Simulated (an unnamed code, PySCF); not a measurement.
# Timings for C5H6O: r²SCAN, CCSD(T) and more

C5H6O (SMILES C=CC=CC=O) has 12 atoms, and is taken here as neutral and with spin multiplicity 1. A run at the CCSD(T)/def2-SVP level (114 basis functions) needed 21 s in the unnamed code, on 2 threads of an Arm Neoverse V1.

Neighbour distances: C–O 1.21 Å, C–C 1.34 to 1.46 Å, C–H 1.09 to 1.12 Å. Single points, run with the unnamed code. Hardware for each run: 2 threads of an Arm Neoverse V1.

| Method | Basis | Energy (hartree) | Correlation energy (hartree) | Wall time | Notes |
| --- | --- | --- | --- | --- | --- |
| MP2 | def2-TZVPP (270 functions) | −268.77730 | −1.02077 | 10 s | 6 frozen orbitals |
| CCSD(T) | def2-SVP (114 functions) | −268.36562 | −0.91547 | 21 s | 6 frozen orbitals |

No ratio is drawn from the two times, since the runs differ in settings.

Another geometry was used too. Neighbour distances: C–O 1.21 Å, C–C 1.33 to 1.45 Å, C–H 1.08 to 1.11 Å. TDDFT calculation with polarisability, computed with PySCF 2.14.0 (with in-house routines). Settings: def2-SVPD (171 functions); density fitting; PBE0 (6 singlets and 2 triplets). Result: lowest singlet excitation 3.40 eV, HOMO–LUMO gap 5.12 eV.

Neighbour distances: C–O 1.21 Å, C–C 1.33 to 1.45 Å, C–H 1.08 to 1.11 Å. Single point, computed with the unnamed code. Settings: def2-SVP (114 functions); no search from other starts. r²SCAN-D4 took 2.4 s on 2 threads of an Arm Neoverse V1. Result: energy −268.95915 hartree, HOMO–LUMO gap 2.92 eV.

The CCSD(T)/def2-SVP run was launched with `dft run input.yaml --threads 2 --pin off --max-ram 5220MiB --events-out events.jsonl --progress --plain --runs-dir runs`.

Times are wall-clock times, each measured once on a host shared with other jobs, which makes it rough. The times of the unnamed code are those of a development build of December 2026. Unless noted, its times include a search for a lower state from other starts. The results hold for the settings shown, and need not be converged.
